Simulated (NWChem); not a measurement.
How long does B3LYP take for C3H6N?

C3H6N (SMILES N[C]1CC1) has 10 atoms, and is taken here as neutral and with spin multiplicity 2. A run at the B3LYP/6-31G* level (72 basis functions) finished in 57 s in NWChem, on 1 thread of an AMD EPYC 7R13 (Zen 3). Every run below took under a minute.

Neighbour distances: C–N 1.39 Å, C–C 1.47 to 1.52 Å, N–H 1.01 Å, C–H 1.08 Å. Single points with forces, run with NWChem 7.3.0. Settings: unrestricted.

Method  Basis                  Energy (hartree)  Dipole (D)  Wall time  Hardware                         Notes
HF      3-21G (48 functions)   −170.48425        0.96        3.6 s      1 thread, AMD EPYC 7R13 (Zen 3)
B3LYP   6-31G* (72 functions)  −172.57619        1.18        57 s       1 thread, AMD EPYC 7R13 (Zen 3)  Cartesian functions
PBE0    def2-SVP               −172.25430        –           43 s       1 thread, AMD EPYC 9R45 (Zen 5)

No ratio to HF/3-21G is drawn for B3LYP/6-31G* or PBE0/def2-SVP, since the runs differ in hardware or settings.

The B3LYP/6-31G* run was launched with:
    python run.py

Times are wall-clock times, each measured once on a shared host, where other jobs can slow it. The results hold for the settings shown, and need not be converged.
